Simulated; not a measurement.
# The cost of calculations on C2H9OSbSi

C2H9OSbSi (SMILES C[SiH2][O][SbH][CH3]) has 14 atoms, and is taken here as neutral and with spin multiplicity 1. A run at the CCSD(T)/def2-SVP level (131 basis functions) needed 26 s, on 2 threads of an Intel Xeon Platinum 8488C (Sapphire Rapids).

Neighbour distances include: Sb–O 2.00 Å, C–Sb 2.16 Å, Si–O 1.66 Å, Si–C 1.87 Å. Single points, computed with an electronic-structure code. Settings: core potential. Each one ran with 2 threads of an Intel Xeon Platinum 8488C (Sapphire Rapids).
- PBE0 (def2-SVPD, 191 functions; also forces): 7.8 s; energy −686.13825 hartree, HOMO–LUMO gap 6.01 eV, dipole 1.45 D
- MP2 (def2-TZVPP, 311 functions; 12 frozen orbitals): 9.9 s; energy −685.24268 hartree, correlation energy −1.07474 hartree
- CCSD(T) (def2-SVP, 131 functions; 12 frozen orbitals): 26 s; energy −684.64426 hartree, correlation energy −0.78402 hartree

No ratio to PBE0/def2-SVPD is drawn for MP2/def2-TZVPP or CCSD(T)/def2-SVP, since the runs differ in settings.

Another geometry was used too. Neighbour distances include: Sb–O 1.98 Å, C–Sb 2.16 Å, Si–O 1.61 Å, Si–C 1.89 Å. Single point, run with an electronic-structure code. Settings: def2-SVP (131 functions); no search from other starts; core potential. r²SCAN-D4 took 1.7 s on 2 threads of an Intel Xeon Platinum 8488C (Sapphire Rapids). Result: energy −686.39766 hartree, HOMO–LUMO gap 4.64 eV.

The CCSD(T)/def2-SVP run was launched with `dft run input.yaml --threads 2 --pin off --max-ram 6090MiB --events-out events.jsonl --progress --plain --runs-dir runs`.

Each time is the wall time of a single run on a host shared with other jobs, which makes it rough. The program was a development build of December 2026, and later builds may differ in speed. Unless noted, its times include a search for a lower state from other starts. The results hold for the settings shown, and need not be converged.
